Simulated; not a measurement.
# BeB32P32: results and run times by method

The system is a supercell of composition BeB32P32 with a charge of +2 per cell. A run at the HSE06 level (65 atoms, 1×1×1 shifted k mesh) took 34 s, on one NVIDIA H100 GPU and 2 threads of an AMD EPYC 7R13 (Zen 3). Every run below took under a minute.

Cell: 65 atoms, edges of 9.040 Å, angles of 90°, 11.37 Å³ per atom. Single points with forces, populations and analysis of states, run with an electronic-structure code. Settings: a 1×1×1 shifted k mesh; no spin polarisation; symmetry off. Hardware for each run: one NVIDIA H100 GPU and 2 threads of an AMD EPYC 7R13 (Zen 3).

| Method | Basis | Gap (eV) | Largest force (eV/Å) | Wall time |
| --- | --- | --- | --- | --- |
| r²SCAN | PAW, 500 eV | 2.13 | 0.039 | 12 s |
| HSE06 | PAW, 420 eV | – | 0.066 | 34 s |

No cost ratio is given, since the runs differ in settings. At one k point in this cell, the results of HSE06 may be off.

The HSE06 run was launched with `dft run in.yaml --threads 2 --pin off --max-ram 30400MiB --runs-dir r --events-out ev --progress --plain --backend cuda --devices 0, --max-vram 18GiB`.

Each time is the wall time of a single run on a host shared with other jobs, which makes it rough. Other jobs may have used the GPU too. The program was a development build of December 2026, and later builds may differ in speed. Gaps lie between the cell's highest filled and lowest empty level on the k mesh. Results belong to these settings; their convergence is not shown here.
